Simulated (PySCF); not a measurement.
How long does ωB97X take for PbNH3F3?

PbNH3F3 has 8 atoms, and is taken here with a charge of +1 and with spin multiplicity 1. A run at the ωB97X level (97 basis functions) took 12 s in PySCF, on 2 threads of an Arm Neoverse V2, building on an earlier run. Every run below took under a minute.

Neighbour distances: Pb–F 1.99 Å, Pb–N 2.31 Å, N–H 1.03 Å. Single points with forces, computed with PySCF 2.14.0. Settings: Pb def2-SVP with ECP60, F def2-SVP, N def2-SVP, H def2-SVP (97 functions); density fitting; started from an earlier run. Hardware for each run: 2 threads of an Arm Neoverse V2.

Method  Energy (hartree)  HOMO–LUMO gap (eV)  Wall time
TPSS    −548.36305        3.46                11 s
ωB97X   −548.33219        10.69               12 s

No ratio is drawn from the two times, because of a start from an earlier run.

The ωB97X run was launched with:
    OMP_NUM_THREADS=2 python run.py

Times are wall-clock times, each measured once on a host shared with other jobs, which makes it rough. Results belong to these settings; their convergence is not shown here.
